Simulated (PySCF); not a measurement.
# What revPBE and PBE0 cost for C7H5F2

C7H5F2 (SMILES [CH2+]c1ccc(F)c(F)c1) has 14 atoms, and is taken here with a charge of +1 and with spin multiplicity 1. An NMR calculation at the PBE0/6-31++G** level (192 basis functions) took 40 s in PySCF, on 1 thread of an Arm Neoverse N1. Every run below took under a minute.

Neighbour distances: C–F 1.30 to 1.32 Å, C–C 1.37 to 1.44 Å, C–H 1.08 Å. NMR calculations, computed with PySCF 2.14.0 (with in-house routines). Settings: density fitting.

| Method | Basis | Mean C shielding (ppm) | Mean H shielding (ppm) | HOMO–LUMO gap (eV) | Wall time | Hardware | Notes |
| --- | --- | --- | --- | --- | --- | --- | --- |
| revPBE | pcSseg-1 (178 functions) | 22.9 | 23.13 | 2.12 | 29 s | 1 thread, Arm Neoverse V2 | also field gradients and a triplet excitation |
| PBE0 | 6-31++G** (192 functions) | 44.1 | 22.94 | 3.92 | 40 s | 1 thread, Arm Neoverse N1 |  |

No ratio is drawn from the two times, since the runs differ in hardware and settings.

Each time is the wall time of a single run on a shared host, where other jobs can slow it. Results belong to these settings; their convergence is not shown here.
